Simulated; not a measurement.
# The cost of calculations on BGe2H4F

BGe2H4F has 8 atoms, and is taken here as neutral and with spin multiplicity 1. A run at the r²SCAN-D4/def2-SVP level (112 basis functions) needed 1.1 s, on 2 threads of an Intel Xeon 6975P-C (Granite Rapids). Every run below took under ten seconds.

Neighbour distances: Ge–F 1.85 Å, B–Ge 1.95 to 2.20 Å, Ge–H 1.54 Å, B–H 1.19 Å. Single points, computed with an electronic-structure code. Hardware for each run: 2 threads of an Intel Xeon 6975P-C (Granite Rapids).

| Method | Basis | Energy (hartree) | HOMO–LUMO gap (eV) | Wall time | Notes |
| --- | --- | --- | --- | --- | --- |
| r²SCAN-D4 | def2-SVP (112 functions) | −4280.38967 | 2.05 | 1.1 s | no search from other starts |
| HF | STO-3G (50 functions) | −4228.15234 | – | 0.22 s |  |

No ratio is drawn from the two times, since the runs differ in settings.

The r²SCAN-D4/def2-SVP run was launched with `dft run input.yaml --threads 2 --pin off --max-ram 4350MiB --events-out events.jsonl --progress --plain --runs-dir runs`.

Times are wall-clock times, each measured once on a shared host, where other jobs can slow it. The times of the program are those of a development build of December 2026. Unless noted, its times include a search for a lower state from other starts. The results hold for the settings shown, and need not be converged.
